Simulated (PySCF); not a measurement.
# C9H6O: results and run times by method

C9H6O (SMILES O=CC#Cc1ccccc1) has 16 atoms, and is taken here as neutral and with spin multiplicity 1. An NMR calculation at the PBE0/pcSseg-1 level (200 basis functions) finished in 45 s in PySCF, on 1 thread of an Intel Xeon Platinum 8488C (Sapphire Rapids). Every run below took under a minute.

Neighbour distances: C–O 1.20 Å, C–C 1.21 to 1.42 Å, C–H 1.08 to 1.11 Å. NMR calculations, computed with PySCF 2.14.0 (with in-house routines). Settings: density fitting. Each one ran with 1 thread of an Intel Xeon Platinum 8488C (Sapphire Rapids).
- B3LYP (pcSseg-0, 102 functions; continuum solvent, acetonitrile): 14 s; mean C shielding 52.3 ppm, mean H shielding 24.92 ppm, HOMO–LUMO gap 4.74 eV
- PBE0 (pcSseg-1, 200 functions; also field gradients and fields on a grid): 45 s; mean C shielding 54.0 ppm, mean H shielding 23.50 ppm, HOMO–LUMO gap 5.07 eV

No ratio is drawn from the two times, since the runs differ in settings.

Times are wall-clock times, each measured once on a host shared with other jobs, which makes it rough. Results belong to these settings; their convergence is not shown here.
